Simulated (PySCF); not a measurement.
CH6F2O at 2 levels of theory: results, times and hardware

CH6F2O (SMILES CO.F.F) has 10 atoms, and is taken here as neutral and with spin multiplicity 1. An NMR calculation at the PBE0/pcSseg-2 level (228 basis functions) took 17 s in PySCF, on 1 thread of an Intel Xeon 6975P-C (Granite Rapids). Every run below took under a minute.

Neighbour distances: C–O 1.42 Å, F–H 0.94 to 0.98 Å, O–H 0.97 Å, C–H 1.10 Å. No bond of normal length joins CH4O, HF and HF, which come within 1.50 Å. NMR calculation with field gradients, computed with PySCF 2.14.0 (with in-house routines). Settings: pcSseg-2 (228 functions); density fitting. PBE0 took 17 s on 1 thread of an Intel Xeon 6975P-C (Granite Rapids). Result: mean C shielding 130.8 ppm, mean H shielding 25.92 ppm, HOMO–LUMO gap 9.62 eV.

Neighbour distances: C–O 1.42 Å, F–H 0.94 to 0.98 Å, O–H 0.97 Å, C–H 1.10 Å. No bond of normal length joins CH4O, HF and HF, which come within 1.50 Å. TDDFT calculation with polarisability, computed with PySCF 2.14.0 (with in-house routines). Settings: def2-SVPD (137 functions); density fitting. CAM-B3LYP (6 singlets and 2 triplets) took 17 s on 1 thread of an AMD EPYC 7R43 (Zen 3). Result: lowest singlet excitation 8.18 eV, HOMO–LUMO gap 11.84 eV.

Times are wall-clock times, each measured once on a host shared with other jobs, which makes it rough. Results belong to these settings; their convergence is not shown here.
